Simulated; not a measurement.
# Timings for C3H6I2: r²SCAN and B3LYP

C3H6I2 (SMILES CC(I)CI) has 11 atoms, and is taken here as neutral and with spin multiplicity 3, which need not be its ground state. A run at the B3LYP-D4/def2-TZVP level (229 basis functions) took 54 s, on 4 threads of an Arm Neoverse V1. Every run below took under a minute.

Neighbour distances: C–I 2.19 to 2.22 Å, C–C 1.50 to 1.51 Å, C–H 1.08 to 1.09 Å. Single point with forces, computed with an electronic-structure code. Settings: def2-TZVP (229 functions); unrestricted; core potential. B3LYP-D4 took 54 s on 4 threads of an Arm Neoverse V1. Result: energy −713.46560 hartree, dipole 1.01 D.

Another geometry was used too. Neighbour distances: C–I 2.17 to 2.19 Å, C–C 1.51 Å, C–H 1.09 Å. Single point, run with an electronic-structure code. Settings: def2-SVP (124 functions); unrestricted; no search from other starts; core potential. r²SCAN-D4 took 9.6 s on 2 threads of an Arm Neoverse V2. Result: energy −713.26208 hartree.

The B3LYP-D4/def2-TZVP run was launched with `dft run input.yaml --threads 4 --pin off --max-ram 11264MiB --backend cpu --events-out ev --progress --plain --runs-dir out`.

Times are wall-clock times, each measured once on a host shared with other jobs, which makes it rough. The program was a development build of December 2026, and later builds may differ in speed. Unless noted, its times include a search for a lower state from other starts. The results hold for the settings shown, and need not be converged.
